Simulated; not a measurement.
# What PBEsol and HSE06 cost for Be32Se31

The system is a supercell of composition Be32Se31 with a charge of +1 per cell. A run at the HSE06 level (63 atoms, 1×1×1 shifted k mesh) finished in 31 s, on one NVIDIA GB200 GPU and 8 threads of an Arm Neoverse V2. Every run below took under a minute.

Cell: 63 atoms, edges of 10.258 Å, angles of 90°, 17.13 Å³ per atom. Single point with forces, populations and analysis of states, run with an electronic-structure code. Settings: plane waves to 420 eV with PAW; a 1×1×1 shifted k mesh; spin-polarised; symmetry off. HSE06 took 31 s on one NVIDIA GB200 GPU and 8 threads of an Arm Neoverse V2. Result: largest force 0.051 eV/Å.

At one k point in this cell, the results of HSE06 may be off.

Starting cell: 63 atoms, edges of 10.258 Å, angles of 90°, 17.13 Å³ per atom. Its atoms' positions may differ from those above. Relaxation of the atoms, computed with an electronic-structure code. Further output: populations. Settings: plane waves to 420 eV with PAW; a 1×1×1 shifted k mesh; spin-polarised; symmetry off. PBEsol took 3.9 s on one NVIDIA GB200 GPU and 8 threads of an Arm Neoverse V2. Result: gap 0.73 eV, net moment 1.00 μB.

The HSE06 run was launched with `dft run in.yaml --threads 8 --pin off --max-ram 118750MiB --runs-dir r --events-out ev --progress --plain --backend cuda --devices 0, --max-vram 170GiB`.

Times are wall-clock times, each measured once on a host shared with other jobs, which makes it rough. Other jobs may have used the GPU too. The times of the program are those of a development build of December 2026. With spin, its times can include a search for a lower state. Gaps lie between the cell's highest filled and lowest empty level on the k mesh. Results belong to these settings; their convergence is not shown here.
